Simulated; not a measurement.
CH6FInSi: results and run times by method

CH6FInSi (SMILES C[SiH](F)[InH2]) has 10 atoms, and is taken here as neutral and with spin multiplicity 1. A run at the CCSD(T)/def2-TZVPP level (238 basis functions) needed 2.5 min, on 4 threads of an Arm Neoverse V2.

Neighbour distances include: In–Si 2.59 Å, Si–F 1.62 Å, Si–C 1.87 Å, In–H 1.73 Å. Single points, computed with an electronic-structure code. Settings: core potential. Hardware for each run: 4 threads of an Arm Neoverse V2.

Method     Basis                       Energy (hartree)  Correlation energy (hartree)  HOMO–LUMO gap (eV)  Dipole (D)  Wall time  Notes
BLYP-D4    def2-TZVPP (238 functions)  −621.23212        –                             3.11                –           2.4 s
revPBE-D4  def2-TZVPP (238 functions)  −621.26322        –                             3.25                –           1.9 s
B97M-V     def2-TZVPP (238 functions)  −621.20198        –                             3.46                –           8.5 s
r²SCAN-D4  def2-TZVPP (238 functions)  −621.28286        –                             3.65                1.53        4.6 s      also forces
HF         def2-TZVPP (238 functions)  −619.06555        –                             –                   1.59        14 s       also forces
BHLYP-D4   def2-TZVPP (238 functions)  −621.17292        –                             6.59                –           3.0 s
HSE06-D4   def2-TZVPP (238 functions)  −621.02420        –                             4.21                –           3.0 s
PBE0-D4    def2-TZVPP (238 functions)  −621.03969        –                             4.96                –           2.8 s
PBE-QIDH   def2-TZVPP (238 functions)  −620.72750        –                             –                   –           5.5 s      11 frozen orbitals
MP2        def2-QZVPP (446 functions)  −620.15892        −1.07601                      –                   –           17 s       11 frozen orbitals
RPA@PBE    def2-TZVPP (238 functions)  −620.35062        −1.34660                      –                   –           5.5 s      11 frozen orbitals
CCSD(T)    def2-TZVPP (238 functions)  −619.96894        −0.90339                      –                   –           2.5 min    11 frozen orbitals

With matching settings and hardware, PBE-QIDH/def2-TZVPP took about 2.3 times as long as BLYP-D4/def2-TZVPP, RPA@PBE/def2-TZVPP about 2.3 times and CCSD(T)/def2-TZVPP about 63 times. No ratio to BLYP-D4/def2-TZVPP is drawn for r²SCAN-D4/def2-TZVPP or MP2/def2-QZVPP, since the runs differ in settings.

The CCSD(T)/def2-TZVPP run was launched with:
    dft run in.yaml --threads 4 --pin off --events-out ev --progress --plain --max-ram 10444MiB

Times are wall-clock times, each measured once on a shared host, where other jobs can slow it. The times of the program are those of a development build of December 2026. Unless noted, its times include a search for a lower state from other starts. Results belong to these settings; their convergence is not shown here.
